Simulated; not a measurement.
AlHOBr at 6 levels of theory: results, times and hardware

AlHOBr has 4 atoms, and is taken here as neutral and with spin multiplicity 2. A run at the CCSD(T)/def2-TZVPP level (135 basis functions) finished in 56 s, on 2 threads of an Intel Xeon Platinum 8259CL (Cascade Lake). Every run below took under a minute.

Neighbour distances: O–Br 1.82 Å, Al–O 1.72 Å, Al–H 1.60 Å. Single points, computed with an electronic-structure code. Settings: def2-TZVPP (135 functions); unrestricted. Hardware for each run: 2 threads of an Intel Xeon Platinum 8259CL (Cascade Lake).

Method     Energy (hartree)  Correlation energy (hartree)  Wall time  Notes
PBE-D4     −2891.80732       –                             2.4 s
r²SCAN-D4  −2892.32358       –                             4.8 s
B3LYP-D4   −2892.45834       –                             3.6 s
PBE0-D4    −2891.90862       –                             3.5 s
ωB97M-V    −2892.21513       –                             12 s
CCSD(T)    −2890.38234       −0.60671                      56 s       15 frozen orbitals

No ratio to PBE-D4 is drawn for the higher levels, because of different settings or searches for a lower state.

The CCSD(T) run was launched with:
    dft run in.yaml --threads 2 --pin off --events-out ev --progress --plain --max-ram 4352MiB

Each time is the wall time of a single run on a host shared with other jobs, which makes it rough. The program was a development build of December 2026, and later builds may differ in speed. Unless noted, its times include a search for a lower state from other starts. The results hold for the settings shown, and need not be converged.
